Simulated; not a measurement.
# AlSiH6Cl: results and run times by method

AlSiH6Cl has 9 atoms, and is taken here as neutral and with spin multiplicity 1. A run at the CCSD(T)/def2-TZVPP level (210 basis functions) finished in 38 s, on 2 threads of an Arm Neoverse V2. Every run below took under a minute.

Neighbour distances: Al–Cl 2.19 Å, Al–Si 2.59 Å, Si–H 1.49 Å, Al–H 1.59 Å. No bond of normal length joins AlSiH4Cl, H and H, which come within 0.81 Å. Single points, run with an electronic-structure code. Each one ran with 2 threads of an Arm Neoverse V2.

| Method | Basis | Energy (hartree) | Correlation energy (hartree) | HOMO–LUMO gap (eV) | Wall time | Notes |
| --- | --- | --- | --- | --- | --- | --- |
| BLYP-D4 | def2-TZVPP (210 functions) | −995.73093 | – | – | 1.9 s |  |
| PBE-D4 | def2-TZVPP (210 functions) | −995.25033 | – | – | 1.9 s |  |
| B97M-V | def2-TZVPP (210 functions) | −995.48613 | – | – | 9.0 s |  |
| r²SCAN-D4 | def2-TZVPP (210 functions) | −995.64657 | – | – | 4.1 s |  |
| HF | STO-3G (33 functions) | −982.63295 | – | – | 0.10 s |  |
| B3LYP-D4 | def2-TZVPP (210 functions) | −995.81373 | – | – | 2.5 s |  |
| PBE0-D4 | def2-TZVPP (210 functions) | −995.34405 | – | 5.56 | 2.9 s |  |
| ωB97M-V | def2-TZVPP (210 functions) | −995.64954 | – | – | 9.0 s |  |
| PBE-QIDH | def2-TZVPP (210 functions) | −995.08101 | – | – | 4.8 s | 15 frozen orbitals |
| MP2 | def2-QZVPP (390 functions) | −994.34391 | −0.47129 | – | 15 s | 15 frozen orbitals |
| RPA@PBE | def2-TZVPP (210 functions) | −994.62090 | −0.82562 | – | 4.1 s | 15 frozen orbitals |
| CCSD(T) | def2-TZVPP (210 functions) | −994.35439 | −0.51125 | – | 38 s | 15 frozen orbitals |

With matching settings and hardware, PBE-QIDH/def2-TZVPP took about 2.6 times as long as PBE-D4/def2-TZVPP, RPA@PBE/def2-TZVPP about 2.2 times and CCSD(T)/def2-TZVPP about 21 times. No ratio to PBE-D4/def2-TZVPP is drawn for MP2/def2-QZVPP, since the runs differ in settings.

The CCSD(T)/def2-TZVPP run was launched with `dft run in.yaml --threads 2 --pin off --events-out ev --progress --plain --max-ram 4352MiB`.

Each time is the wall time of a single run on a host shared with other jobs, which makes it rough. The program was a development build of December 2026, and later builds may differ in speed. Unless noted, its times include a search for a lower state from other starts. Results belong to these settings; their convergence is not shown here.
